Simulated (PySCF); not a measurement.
# C8H9B: results and run times by method

C8H9B (SMILES Bc1ccc(C=C)cc1) has 18 atoms, and is taken here as neutral and with spin multiplicity 1. An NMR calculation at the PBE0/pcSseg-1 level (198 basis functions) finished in 46 s in PySCF, on 1 thread of an Arm Neoverse N1.

Neighbour distances: C–C 1.34 to 1.47 Å, B–C 1.54 Å, C–H 1.09 to 1.10 Å, B–H 1.21 Å. TDDFT calculation with polarisability, computed with PySCF 2.14.0 (with in-house routines). Settings: def2-SVPD (252 functions); density fitting; continuum solvent, cyclohexane. CAM-B3LYP (6 singlets) took 93 s on 1 thread of an Arm Neoverse N1. Result: lowest singlet excitation 4.35 eV, HOMO–LUMO gap 6.82 eV.

The geometry is the same as above. NMR calculation, run with PySCF 2.14.0 (with in-house routines). Settings: pcSseg-1 (198 functions); density fitting; continuum solvent, dimethylsulfoxide. PBE0 took 46 s on 1 thread of an Arm Neoverse N1. Result: mean C shielding 43.1 ppm, mean H shielding 23.86 ppm, HOMO–LUMO gap 4.65 eV.

Each time is the wall time of a single run on a shared host, where other jobs can slow it. The results hold for the settings shown, and need not be converged.
